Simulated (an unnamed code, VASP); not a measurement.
# TiCuI5: PBEsol and r²SCAN

The system is a crystal of composition TiCuI5. A relaxation of cell and atoms at the r²SCAN+rVV10 level (7 atoms, 4×4×4 k mesh) took 68 s in the unnamed code, on 4 threads of an Arm Neoverse V1.

Starting cell: 7 atoms, space group P4/mmm, edges of 5.099, 5.099 and 7.579 Å, angles of 90°, 28.15 Å³ per atom. Relaxation of cell and atoms, computed with the unnamed code. Settings: plane waves to 500 eV with PAW; a 4×4×4 k mesh; no spin polarisation. r²SCAN+rVV10 took 68 s on 4 threads of an Arm Neoverse V1. Result: relaxed volume 29.64 Å³/atom, no gap.

The cell is the same as at the start above. Single point with forces and stress, run with VASP 6.6.1. Settings: plane waves to 600 eV with PAW (Cu, I, Ti_sv); a 4×4×2 k mesh; no spin polarisation. PBEsol result: no gap, pressure 0.0 GPa.

The r²SCAN+rVV10 run was launched with `dft run input.yaml --threads 4 --pin off --max-ram 4608MiB --backend cpu --events-out ev --progress --plain --runs-dir out`.

Each time is the wall time of a single run on a host shared with other jobs, which makes it rough. The times of the unnamed code are those of a development build of December 2026. Results belong to these settings; their convergence is not shown here.
